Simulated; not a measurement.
# How long does r²SCAN take for Zr2AlC?

The system is a crystal of composition Zr2AlC. A relaxation of cell and atoms at the r²SCAN level (8 atoms, 12×12×4 k mesh) took 61 s, on 2 threads of an Intel Xeon Platinum 8488C (Sapphire Rapids).

Starting cell: 8 atoms, space group P6_3/mmc, edges of 3.320, 3.320 and 14.612 Å, angles of 90°, 90° and 120°, 17.44 Å³ per atom. Relaxations of cell and atoms, run with an electronic-structure code. Settings: a 12×12×4 k mesh; no spin polarisation. Hardware for each run: 2 threads of an Intel Xeon Platinum 8488C (Sapphire Rapids).

| Method | Basis | Relaxed volume (Å³/atom) | Gap (eV) | Wall time |
| --- | --- | --- | --- | --- |
| LDA | PAW, 420 eV | 16.68 | none | 50 s |
| PBE-D3(BJ) | PAW, 420 eV | 16.93 | none | 46 s |
| r²SCAN | PAW, 500 eV | 17.40 | none | 61 s |

No ratio to PBE-D3(BJ) is drawn for r²SCAN, since the runs differ in settings.

The r²SCAN run was launched with `dft run input.yaml --threads 2 --pin off --max-ram 5120MiB --backend cpu --events-out ev --progress --plain --runs-dir out`.

Each time is the wall time of a single run on a host shared with other jobs, which makes it rough. The times of the program are those of a development build of December 2026. Results belong to these settings; their convergence is not shown here.
